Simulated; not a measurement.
# InSiOBrF at 2 levels of theory: results, times and hardware

InSiOBrF has 5 atoms, and is taken here as neutral and with spin multiplicity 2. A run at the r²SCAN-D4/def2-SVP level (104 basis functions) took 3.9 s, on 2 threads of an Intel Xeon Platinum 8259CL (Cascade Lake).

Neighbour distances include: In–Si 3.14 Å, In–O 2.21 Å, Si–Br 2.24 Å, Si–F 1.71 Å. Single points, computed with an electronic-structure code. Settings: unrestricted. Each run used 2 threads of an Intel Xeon Platinum 8259CL (Cascade Lake).

| Method | Basis | Energy (hartree) | Wall time | Notes |
| --- | --- | --- | --- | --- |
| r²SCAN-D4 | def2-SVP (104 functions) | −3228.42690 | 3.9 s | no search from other starts; core potential |
| HF | STO-3G (64 functions) | −8685.07054 | 5.1 s |  |

No ratio is drawn from the two times, since the runs differ in settings.

The r²SCAN-D4/def2-SVP run was launched with `dft run input.yaml --threads 2 --pin off --max-ram 4350MiB --events-out events.jsonl --progress --plain --runs-dir runs`.

Each time is the wall time of a single run on a host shared with other jobs, which makes it rough. The program was a development build of December 2026, and later builds may differ in speed. Unless noted, its times include a search for a lower state from other starts. The results hold for the settings shown, and need not be converged.
